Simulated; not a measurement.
# How long does CCSD(T) take for Mo3O9?

Mo3O9 has 12 atoms, and is taken here as neutral and with spin multiplicity 1. A run at the CCSD(T)/def2-SVP level (219 basis functions) finished in 11 s, on one NVIDIA H100 GPU and 2 threads of an AMD EPYC 7R13 (Zen 3), building on an earlier run.

Neighbour distances: Mo–Mo 3.53 Å, Mo–O 1.69 to 1.90 Å. Single points, computed with an electronic-structure code. Settings: no search from other starts; core potential; started from an earlier run. Each run used one NVIDIA H100 GPU and 2 threads of an AMD EPYC 7R13 (Zen 3).

| Method | Basis | Energy (hartree) | Correlation energy (hartree) | HOMO–LUMO gap (eV) | Dipole (D) | Wall time | Notes |
| --- | --- | --- | --- | --- | --- | --- | --- |
| PBE-D4 | def2-TZVP (399 functions) | −882.00002 | – | 3.45 | – | 6.0 s |  |
| r²SCAN-D4 | def2-TZVP (399 functions) | −882.33963 | – | 3.81 | 0.03 | 4.9 s | also forces |
| B3LYP-D4 | def2-TZVP (399 functions) | −882.56075 | – | 5.22 | – | 3.8 s |  |
| PBE0-D4 | def2-TZVP (399 functions) | −881.71361 | – | 5.71 | – | 2.6 s |  |
| r²SCAN0-D4 | def2-TZVP (399 functions) | −881.94616 | – | 5.97 | – | 4.4 s |  |
| MP2 | def2-TZVP (399 functions) | −880.68938 | −3.82140 | – | – | 4.1 s | 9 frozen orbitals |
| RPA@PBE | def2-TZVP (399 functions) | −881.75667 | −5.14097 | – | – | 6.0 s | 9 frozen orbitals |
| CCSD(T) | def2-SVP (219 functions) | −878.95014 | −3.01747 | – | – | 11 s | 9 frozen orbitals |

No ratio to PBE-D4/def2-TZVP is drawn for the higher levels, because of different settings or a start from an earlier run.

The CCSD(T)/def2-SVP run was launched with `dft run in.yaml --threads 2 --pin off --events-out ev --progress --plain --max-ram 32768MiB --backend cuda --devices 0, --max-vram 18GiB`.

Each time is the wall time of a single run on a host shared with other jobs, which makes it rough. Other jobs may have used the GPU too. The times of the program are those of a development build of December 2026. Results belong to these settings; their convergence is not shown here.
